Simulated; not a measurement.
# The cost of calculations on Ta3S8

Ta3S8 has 11 atoms, and is taken here as neutral and with spin multiplicity 4, which need not be its ground state. A run at the MP2/def2-SVP level (240 basis functions) finished in 1.7 min, on 4 threads of an Arm Neoverse V2, building on an earlier run.

Neighbour distances: Ta–Ta 3.12 to 3.39 Å, Ta–S 2.19 to 2.51 Å. Single points, computed with an electronic-structure code. Settings: def2-SVP (240 functions); unrestricted; no search from other starts; core potential; started from an earlier run. Hardware for each run: 4 threads of an Arm Neoverse V2.

| Method | Energy (hartree) | Correlation energy (hartree) | Wall time | Notes |
| --- | --- | --- | --- | --- |
| BLYP-D4 | −3356.11490 | – | 22 s |  |
| PBE-D4 | −3354.91191 | – | 19 s |  |
| B97M-V | −3355.31268 | – | 86 s |  |
| r²SCAN-D4 | −3356.02715 | – | 62 s |  |
| PBE0-D4 | −3354.97977 | – | 35 s |  |
| MP2 | −3350.79389 | −2.01190 | 1.7 min | 40 frozen orbitals |

No ratio to PBE-D4 is drawn for the higher levels, because of a start from an earlier run. ⟨S²⟩ of the unrestricted determinant reaches 3.92, against 3.75 for a pure spin state.

The MP2 run was launched with `dft run in.yaml --threads 4 --pin off --events-out ev --progress --plain --max-ram 6963MiB`.

Times are wall-clock times, each measured once on a shared host, where other jobs can slow it. The program was a development build of December 2026, and later builds may differ in speed. Results belong to these settings; their convergence is not shown here.
